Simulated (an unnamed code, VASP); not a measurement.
How long does r²SCAN take for ZrSn22O48?

The system is a supercell of composition ZrSn22O48. A run at the r²SCAN level (71 atoms, 1×1×1 shifted k mesh) finished in 19 s in the unnamed code, on one NVIDIA H100 GPU and 2 threads of an AMD EPYC 7R13 (Zen 3).

Cell: 71 atoms, edges of 9.538, 9.538 and 9.636 Å, angles of 90°, 12.35 Å³ per atom. Single point with forces, populations and analysis of states, run with the unnamed code. Settings: plane waves to 500 eV with PAW; a 1×1×1 shifted k mesh; no spin polarisation; symmetry off. r²SCAN took 19 s on one NVIDIA H100 GPU and 2 threads of an AMD EPYC 7R13 (Zen 3). Result: gap 0.03 eV, largest force 0.240 eV/Å.

Cell: 71 atoms, edges of 9.538, 9.538 and 9.636 Å, angles of 90°, 12.35 Å³ per atom. Its atoms' positions may differ from those above. Single point with forces and stress, computed with VASP 6.6.1. Settings: plane waves to 520 eV with PAW (O, Sn_d, Zr_sv); a 1×1×1 shifted k mesh; no spin polarisation; symmetry off; PBEsol. Result: gap 0.04 eV, pressure 1.8 GPa, largest force 0.098 eV/Å.

The r²SCAN run was launched with:
    dft run in.yaml --threads 2 --pin off --max-ram 30400MiB --runs-dir r --events-out ev --progress --plain --backend cuda --devices 0, --max-vram 18GiB

Each time is the wall time of a single run on a host shared with other jobs, which makes it rough. Other jobs may have used the GPU too. The unnamed code was a development build of December 2026, and later builds may differ in speed. Gaps lie between the cell's highest filled and lowest empty level on the k mesh. Results belong to these settings; their convergence is not shown here.
